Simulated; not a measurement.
The cost of calculations on C2H5BGa

C2H5BGa has 9 atoms, and is taken here with a charge of +1 and with spin multiplicity 1. A run at the CCSD(T)/def2-SVP level (99 basis functions) took 8.1 s, on 2 threads of an Arm Neoverse V1. Every run below took under ten seconds.

Neighbour distances: Ga–C 2.31 Å, B–C 1.43 to 1.50 Å, C–H 1.10 to 1.11 Å. Single points, computed with an electronic-structure code. Each one ran with 2 threads of an Arm Neoverse V1.

Method   Basis                       Energy (hartree)  Correlation energy (hartree)  HOMO–LUMO gap (eV)  Wall time  Notes
PBE0     def2-TZVPD (210 functions)  −2028.30814       –                             5.27                8.1 s      also forces
MP2      def2-TZVPP (211 functions)  −2026.99529       −0.61241                      –                   5.7 s      12 frozen orbitals
CCSD(T)  def2-SVP (99 functions)     −2026.60423       −0.58507                      –                   8.1 s      12 frozen orbitals

No ratio to PBE0/def2-TZVPD is drawn for MP2/def2-TZVPP or CCSD(T)/def2-SVP, since the runs differ in settings.

The CCSD(T)/def2-SVP run was launched with:
    dft run input.yaml --threads 2 --pin off --max-ram 4350MiB --events-out events.jsonl --progress --plain --runs-dir runs

Times are wall-clock times, each measured once on a shared host, where other jobs can slow it. The times of the program are those of a development build of December 2026. Unless noted, its times include a search for a lower state from other starts. The results hold for the settings shown, and need not be converged.
